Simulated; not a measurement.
# C12H6N4S6 at 3 levels of theory: results, times and hardware

C12H6N4S6 has 28 atoms, and is taken here with a charge of −1 and with spin multiplicity 2. A run at the PBE0-D4/def2-TZVP level (754 basis functions) needed 16 s, on one NVIDIA H100 GPU and 2 threads of an AMD EPYC 7R13 (Zen 3).

Neighbour distances include: C–S 1.74 to 1.78 Å, C–N 1.32 to 1.36 Å, C–C 1.39 to 1.44 Å, S–H 1.36 Å. Single points, run with an electronic-structure code. Settings: unrestricted; no search from other starts; density fitting. Hardware for each run: one NVIDIA H100 GPU and 2 threads of an AMD EPYC 7R13 (Zen 3).

| Method | Basis | Energy (hartree) | Wall time | Notes |
| --- | --- | --- | --- | --- |
| PBE-D4 | def2-TZVP (754 functions) | −3067.69032 | 9.0 s | started from an earlier run |
| B97M-V | 6-31++G** (456 functions) | −3068.45082 | 23 s | also forces |
| PBE0-D4 | def2-TZVP (754 functions) | −3067.86219 | 16 s |  |

No ratio to PBE-D4/def2-TZVP is drawn for B97M-V/6-31++G** or PBE0-D4/def2-TZVP, since the runs differ in settings.

The PBE0-D4/def2-TZVP run was launched with `dft run in.yaml --threads 2 --pin off --events-out ev --progress --plain --max-ram 20480MiB --backend cuda --devices 0, --max-vram 18GiB`.

Times are wall-clock times, each measured once on a shared host, where other jobs can slow it. Other jobs may have used the GPU too. The times of the program are those of a development build of December 2026. Results belong to these settings; their convergence is not shown here.
